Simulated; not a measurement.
# How long does r²SCAN take for ZnSiP2?

The system is a crystal of composition ZnSiP2. A relaxation of cell and atoms at the r²SCAN+rVV10 level (8 atoms, 12×12×2 k mesh) finished in 36 s, on 4 threads of an Arm Neoverse V1.

Starting cell: 8 atoms, space group P6_3/mmc, edges of 3.427, 3.427 and 12.186 Å, angles of 90°, 90° and 120°, 15.50 Å³ per atom. Relaxation of cell and atoms, run with an electronic-structure code. Further output: fields on a grid. Settings: plane waves to 500 eV with PAW; a 12×12×2 k mesh; no spin polarisation. r²SCAN+rVV10 took 36 s on 4 threads of an Arm Neoverse V1. Result: relaxed volume 15.77 Å³/atom, no gap.

Starting cell: 8 atoms, space group P1, edges of 3.423, 3.468 and 12.326 Å, angles of 89.5°, 90.1° and 119.5°, 15.92 Å³ per atom. Relaxation of cell and atoms, run with an electronic-structure code. Settings: plane waves to 420 eV with PAW; a 6×6×2 k mesh; no spin polarisation. PBEsol took 79 s on 4 threads of an Arm Neoverse V1. Result: relaxed volume 16.01 Å³/atom, no gap.

The r²SCAN+rVV10 run was launched with `dft run input.yaml --threads 4 --pin off --max-ram 4608MiB --backend cpu --events-out ev --progress --plain --runs-dir out`.

Times are wall-clock times, each measured once on a host shared with other jobs, which makes it rough. The times of the program are those of a development build of December 2026. The results hold for the settings shown, and need not be converged.
